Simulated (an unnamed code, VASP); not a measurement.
# What PBE and HSE06 cost for LaYN2

The system is a crystal of composition LaYN2. A run at the HSE06 level (4 atoms, 6×6×4 k mesh) took 2.3 h in VASP, with 1 MPI rank on an Intel Xeon (Emerald Rapids).

Cell: 4 atoms, space group P4/mmm, edges of 3.620, 3.620 and 5.116 Å, angles of 90°, 16.76 Å³ per atom. Single points with forces and stress, run with VASP 6.6.1. Settings: a 6×6×4 k mesh; no spin polarisation.
- PBE (plane waves to 600 eV with PAW (La, N, Y_sv)): 43 s with 1 MPI rank on an AMD EPYC (Zen 5); no gap, pressure 0.2 GPa
- r²SCAN (plane waves to 660 eV with PAW (La, N, Y_sv); also fields on a grid): 3.4 min with 1 MPI rank on an Intel Xeon; gap 0.02 eV, pressure −0.2 GPa
- HSE06 (plane waves to 520 eV with PAW (La, N, Y_sv)): 2.3 h with 1 MPI rank on an Intel Xeon (Emerald Rapids); gap 0.53 eV, pressure −1.4 GPa

No ratio to PBE is drawn for r²SCAN or HSE06, since the runs differ in hardware and settings. The times of r²SCAN and HSE06 include a first step with PBE, which took 52 s and 30 s.

Starting cell: 4 atoms, space group P4/mmm, edges of 3.625, 3.625 and 5.120 Å, angles of 90°, 16.82 Å³ per atom. Relaxation of cell and atoms, computed with the unnamed code. Settings: plane waves to 500 eV with PAW; a 6×6×4 k mesh; no spin polarisation; r²SCAN. Result: relaxed volume 16.76 Å³/atom, no gap.

Each step of the HSE06 run was launched with `mpirun -np 1 vasp_std > vasp.out`.

Times are wall-clock times, each measured once on a host shared with other jobs, which makes it rough. Gaps are read on the k mesh, which can miss the band edges. Results belong to these settings; their convergence is not shown here.
